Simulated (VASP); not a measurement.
# How long does r²SCAN take for Si2C?

The system is a crystal of composition Si2C. A relaxation of cell and atoms at the r²SCAN level (3 atoms, 9×9×6 k mesh) finished in 25 min in VASP, with 1 MPI rank on an AMD EPYC 7R13 (Zen 3).

Starting cell: 3 atoms, space group P-6m2, edges of 3.380, 3.380 and 4.653 Å, angles of 90°, 90° and 120°, 15.34 Å³ per atom. Relaxations of cell and atoms, run with VASP 6.6.1. Settings: plane waves to 600 eV with PAW (C, Si); no spin polarisation.
- PBE (6×6×4 mesh): 65 s with 1 MPI rank on an Intel Xeon; relaxed volume 11.59 Å³/atom, no gap
- rSCAN (9×9×6 mesh): 30 min with 1 MPI rank on an AMD EPYC 7R13 (Zen 3); relaxed volume 11.47 Å³/atom, no gap
- r²SCAN (9×9×6 mesh): 25 min with 1 MPI rank on an AMD EPYC 7R13 (Zen 3); relaxed volume 11.57 Å³/atom, no gap

No ratio to PBE is drawn for rSCAN or r²SCAN, since the runs differ in hardware and settings.

The r²SCAN run was launched with `mpirun -np 1 vasp_std > vasp.out`.

Each time is the wall time of a single run on a host shared with other jobs, which makes it rough. Results belong to these settings; their convergence is not shown here.
